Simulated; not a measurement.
# The cost of calculations on C2H2Al2

C2H2Al2 has 6 atoms, and is taken here as neutral and with spin multiplicity 1. A run at the r²SCAN-D4/def2-SVP level (74 basis functions) finished in 2.1 s, on 1 thread of an Arm Neoverse V1. Every run below took under ten seconds.

Neighbour distances include: Al–Al 2.55 Å, Al–C 2.05 Å, C–C 1.22 Å, Al–H 1.66 Å. Single points, computed with an electronic-structure code. Each run used 1 thread of an Arm Neoverse V1.
- r²SCAN-D4 (def2-SVP, 74 functions; no search from other starts): 2.1 s; energy −561.81370 hartree
- HF (STO-3G, 30 functions): 0.14 s; energy −553.78386 hartree

No cost ratio is given, since the runs differ in settings.

The r²SCAN-D4/def2-SVP run was launched with `dft run input.yaml --threads 1 --pin off --max-ram 2610MiB --events-out events.jsonl --progress --plain --runs-dir runs`.

Each time is the wall time of a single run on a shared host, where other jobs can slow it. The program was a development build of December 2026, and later builds may differ in speed. Unless noted, its times include a search for a lower state from other starts. The results hold for the settings shown, and need not be converged.
